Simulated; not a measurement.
# How long does G₀W₀@PBE take for LiAlO2?

The system is a crystal of composition LiAlO2. A run at the G₀W₀@PBE level (4 atoms, 6×6×4 k mesh) took 8.7 min, on 2 threads of an Arm Neoverse V2. Every run below took under ten minutes.

Cell: 4 atoms, space group P-4m2, edges of 2.988, 2.988 and 4.414 Å, angles of 90°, 9.85 Å³ per atom. Single points, computed with an electronic-structure code. Settings: no spin polarisation. Hardware for each run: 2 threads of an Arm Neoverse V2.

| Method | Basis | k mesh | Gap (eV) | Pressure (GPa) | Largest force (eV/Å) | Wall time | Notes |
| --- | --- | --- | --- | --- | --- | --- | --- |
| PBE | PAW, 420 eV | 8×8×6 | 4.79 | 4.7 | 0.272 | 2.8 s | also forces, stress and bands on a path |
| r²SCAN | PAW, 500 eV | 8×8×6 | 5.51 | 0.0 | 0.004 | 4.8 s | also forces, stress and bands on a path |
| HF | PAW, 420 eV | 6×6×4 | 15.52 | −2.7 | 0.528 | 40 s | also forces, stress, bands on a path and fields on a grid |
| HSE06 | PAW, 420 eV | 6×6×4 | 6.57 | −0.1 | 0.042 | 32 s | also forces, stress and bands on a path |
| PBE0 | PAW, 420 eV | 6×6×4 | 7.31 | −0.2 | 0.049 | 33 s | also forces, stress and bands on a path |
| G₀W₀@PBE | PAW, 420 eV | 6×6×4 | 7.49 | – | – | 8.7 min | 292 empty bands; screening to 220 eV; contour deformation |

No ratio to PBE is drawn for the higher levels, since the runs differ in settings. The 7.49 eV of G₀W₀@PBE is a quasiparticle gap; its starting point has 4.79 eV.

The starting cell is the same as above. Relaxation of cell and atoms, computed with an electronic-structure code. Further output: fields on a grid. Settings: plane waves to 420 eV with PAW; a 6×6×4 k mesh; no spin polarisation. HSE06 took 52 s on 2 threads of an Arm Neoverse V2. Result: relaxed volume 9.86 Å³/atom, gap 6.57 eV.

Starting cell: 4 atoms, space group P-4m2, edges of 3.013, 3.013 and 4.484 Å, angles of 90°, 10.18 Å³ per atom. Relaxations of cell and atoms, computed with an electronic-structure code. Settings: an 8×8×6 k mesh; no spin polarisation. Each run used 2 threads of an Arm Neoverse V2.

| Method | Basis | Relaxed volume (Å³/atom) | Gap (eV) | Wall time | Notes |
| --- | --- | --- | --- | --- | --- |
| PBEsol | PAW, 420 eV | 9.92 | 4.59 | 14 s | also fields on a grid |
| r²SCAN | PAW, 500 eV | 9.85 | 5.51 | 16 s |  |

No ratio is drawn from the two times, since the runs differ in settings.

The G₀W₀@PBE run was launched with `dft run input.yaml --threads 2 --pin off --max-ram 2211MiB --backend cpu --events-out ev --progress --plain --runs-dir out`.

Times are wall-clock times, each measured once on a host shared with other jobs, which makes it rough. The program was a development build of December 2026, and later builds may differ in speed. Gaps are read on the k mesh, which can miss the band edges. The results hold for the settings shown, and need not be converged.
